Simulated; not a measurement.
# LiBSiH4S: results and run times by method

LiBSiH4S has 8 atoms, and is taken here as neutral and with spin multiplicity 1. A run at the CCSD(T)/def2-TZVPP level (190 basis functions) finished in 60 s, on 2 threads of an Arm Neoverse V1. Every run below took under five minutes.

Neighbour distances include: Si–S 2.16 Å, B–S 2.03 Å, Li–S 2.20 Å, B–Si 1.95 Å. Single points, run with an electronic-structure code. Settings: def2-TZVPP (190 functions). Hardware for each run: 2 threads of an Arm Neoverse V1.

| Method | Energy (hartree) | Correlation energy (hartree) | HOMO–LUMO gap (eV) | Wall time | Notes |
| --- | --- | --- | --- | --- | --- |
| PBE-D4 | −722.16470 | – | – | 2.9 s |  |
| r²SCAN-D4 | −722.47646 | – | – | 7.0 s |  |
| B3LYP-D4 | −722.61172 | – | – | 5.0 s |  |
| PBE0-D4 | −722.23905 | – | 5.18 | 6.5 s |  |
| ωB97M-V | −722.47537 | – | – | 17 s |  |
| CCSD(T) | −721.53812 | −0.53597 | – | 60 s | 11 frozen orbitals |

On like hardware and at like settings, r²SCAN-D4 took about 2.5 times as long as PBE-D4, ωB97M-V about 5.8 times and CCSD(T) about 21 times.

The CCSD(T) run was launched with `dft run in.yaml --threads 2 --pin off --events-out ev --progress --plain --max-ram 4352MiB`.

Times are wall-clock times, each measured once on a shared host, where other jobs can slow it. The times of the program are those of a development build of December 2026. Unless noted, its times include a search for a lower state from other starts. The results hold for the settings shown, and need not be converged.
